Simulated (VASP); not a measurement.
Pb2S2: results and run times by method

The system is an interface cell of composition Pb2S2. A run at the HSE06 level (4 atoms, 4×4×2 k mesh) took 15 min in VASP, with 1 MPI rank on an Intel Xeon (Emerald Rapids).

Cell: 4 atoms, edges of 4.172, 4.172 and 5.918 Å, angles of 90°. Single points with forces and stress, computed with VASP 6.6.1. Settings: no spin polarisation.

Method  Basis                  k mesh  Gap (eV)  Wall time  Hardware                                 Notes
PBEsol  PAW (Pb_d, S), 400 eV  6×6×4   0.21      55 s       1 MPI rank, Intel Xeon (Emerald Rapids)  also fields on a grid
r²SCAN  PAW (Pb_d, S), 440 eV  4×4×2   0.56      62 s       1 MPI rank, Intel Xeon
HSE06   PAW (Pb_d, S), 400 eV  4×4×2   0.76      15 min     1 MPI rank, Intel Xeon (Emerald Rapids)  also fields on a grid

No ratio to PBEsol is drawn for r²SCAN or HSE06, since the runs differ in hardware or settings. The times of r²SCAN and HSE06 include a first step with PBE, which took 15 s and 11 s.

Each step of the HSE06 run was launched with:
    mpirun -np 1 vasp_std > vasp.out

Each time is the wall time of a single run on a host shared with other jobs, which makes it rough. Gaps lie between the cell's highest filled and lowest empty level on the k mesh. The results hold for the settings shown, and need not be converged.
